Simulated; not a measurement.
# Timings for MoSiH3: PBE, CCSDT(Q) and more

MoSiH3 has 5 atoms, and is taken here with a charge of +1 and with spin multiplicity 3, which need not be its ground state. A run at the CCSDT(Q)/def2-SVP level (64 basis functions) finished in 18 s, on one NVIDIA H100 GPU and 2 threads of an AMD EPYC 7R13 (Zen 3). Every run below took under a minute.

Neighbour distances: Mo–Si 2.19 Å, Mo–H 1.69 to 1.73 Å. Single points, computed with an electronic-structure code. Settings: def2-SVP (64 functions); unrestricted; core potential.

| Method | Energy (hartree) | Correlation energy (hartree) | Wall time | Hardware | Notes |
| --- | --- | --- | --- | --- | --- |
| PBE | −358.86277 | – | 11 s | 1 thread, AMD EPYC 7R13 (Zen 3) |  |
| r²SCAN | −358.99155 | – | 13 s | 1 thread, AMD EPYC 7R13 (Zen 3) |  |
| HF | −357.72303 | – | 8.0 s | 1 thread, AMD EPYC 7R13 (Zen 3) |  |
| B3LYP | −359.02795 | – | 6.0 s | 1 thread, AMD EPYC 7R13 (Zen 3) |  |
| PBE0 | −358.84702 | – | 6.0 s | 1 thread, AMD EPYC 7R13 (Zen 3) |  |
| ωB97M-V | −358.85737 | – | 19 s | 1 thread, AMD EPYC 7R13 (Zen 3) |  |
| PBE-QIDH | −358.55968 | – | 9.5 s | 1 thread, AMD EPYC 7R13 (Zen 3) | 9 frozen orbitals |
| RPA@PBE | −358.13784 | −0.47343 | 15 s | 1 thread, AMD EPYC 7R13 (Zen 3) | 9 frozen orbitals |
| CCSD(T) | −358.00710 | −0.28407 | 43 s | 1 thread, AMD EPYC 7R13 (Zen 3) | 9 frozen orbitals |
| CCSDT(Q) | −358.01067 | −0.28764 | 18 s | 1 × NVIDIA H100 + 2 threads, AMD EPYC 7R13 (Zen 3) | 9 frozen orbitals |

No ratio to PBE is drawn for the higher levels, because of different hardware or searches for a lower state. ⟨S²⟩ of the unrestricted determinant reaches 2.26, against 2.00 for a pure spin state. CCSDT(Q) lies 3.57 millihartree below CCSD(T). The T1 diagnostic reaches 0.096, so coupled cluster is less dependable here than usual.

The CCSDT(Q) run was launched with `dft run in.yaml --threads 2 --pin off --events-out ev --progress --plain --max-ram 23808MiB --backend cuda --devices 0, --max-vram 18GiB`.

Each time is the wall time of a single run on a host shared with other jobs, which makes it rough. Other jobs may have used the GPU too. The program was a development build of December 2026, and later builds may differ in speed. Unless noted, its times include a search for a lower state from other starts. Results belong to these settings; their convergence is not shown here.
